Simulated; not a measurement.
# Ge2HF at 11 levels of theory: results, times and hardware

Ge2HF has 4 atoms, and is taken here as neutral and with spin multiplicity 1. A run at the CCSDTQ/cc-pVDZ level (73 basis functions) needed 2.8 min, on one NVIDIA H100 GPU and 2 threads of an AMD EPYC 7R13 (Zen 3). Every run below took under five minutes.

Neighbour distances: Ge–Ge 2.40 Å, Ge–F 2.01 Å, Ge–H 1.80 Å. Single points, computed with an electronic-structure code.

| Method | Basis | Energy (hartree) | Correlation energy (hartree) | Wall time | Hardware | Notes |
| --- | --- | --- | --- | --- | --- | --- |
| PBE | cc-pVTZ (130 functions) | −4253.84466 | – | 4.3 s | 1 thread, AMD EPYC 7R13 (Zen 3) | unrestricted |
| r²SCAN | cc-pVTZ (130 functions) | −4254.49728 | – | 11 s | 1 thread, AMD EPYC 7R13 (Zen 3) | unrestricted |
| HF | cc-pVTZ (130 functions) | −4250.84651 | – | 20 s | 1 thread, AMD EPYC 7R13 (Zen 3) | unrestricted |
| B3LYP | cc-pVTZ (130 functions) | −4254.65644 | – | 7.5 s | 1 thread, AMD EPYC 7R13 (Zen 3) | unrestricted |
| PBE0 | cc-pVTZ (130 functions) | −4253.93810 | – | 8.0 s | 1 thread, AMD EPYC 7R13 (Zen 3) | unrestricted |
| ωB97M-V | cc-pVTZ (130 functions) | −4254.30760 | – | 25 s | 1 thread, AMD EPYC 7R13 (Zen 3) | unrestricted |
| B2PLYP | cc-pVTZ (130 functions) | −4253.68388 | – | 14 s | 1 thread, AMD EPYC 7R13 (Zen 3) | 29 frozen orbitals; unrestricted |
| RPA@PBE | cc-pVTZ (130 functions) | −4251.53237 | −0.75015 | 6.5 s | 1 thread, AMD EPYC 7R13 (Zen 3) | 29 frozen orbitals; unrestricted |
| CCSD(T) | cc-pVTZ (130 functions) | −4251.34163 | −0.49522 | 7.0 s | 1 thread, AMD EPYC 7R13 (Zen 3) | 29 frozen orbitals |
| CCSDT(Q) | cc-pVTZ (130 functions) | −4251.34405 | −0.49763 | 19 s | 1 × NVIDIA H100 + 2 threads, AMD EPYC 7R13 (Zen 3) | 29 frozen orbitals |
| CCSDTQ | cc-pVDZ (73 functions) | −4251.06266 | −0.39227 | 2.8 min | 1 × NVIDIA H100 + 2 threads, AMD EPYC 7R13 (Zen 3) | 29 frozen orbitals |

No ratio to PBE/cc-pVTZ is drawn for the higher levels, because of different hardware or settings or searches for a lower state. CCSDT(Q)/cc-pVTZ lies 2.42 millihartree below CCSD(T)/cc-pVTZ.

The CCSDTQ/cc-pVDZ run was launched with `dft run in.yaml --threads 2 --pin off --events-out ev --progress --plain --max-ram 24576MiB --backend cuda --devices 0, --max-vram 18GiB`.

Times are wall-clock times, each measured once on a shared host, where other jobs can slow it. Other jobs may have used the GPU too. The times of the program are those of a development build of December 2026. Unless noted, its times include a search for a lower state from other starts. Results belong to these settings; their convergence is not shown here.
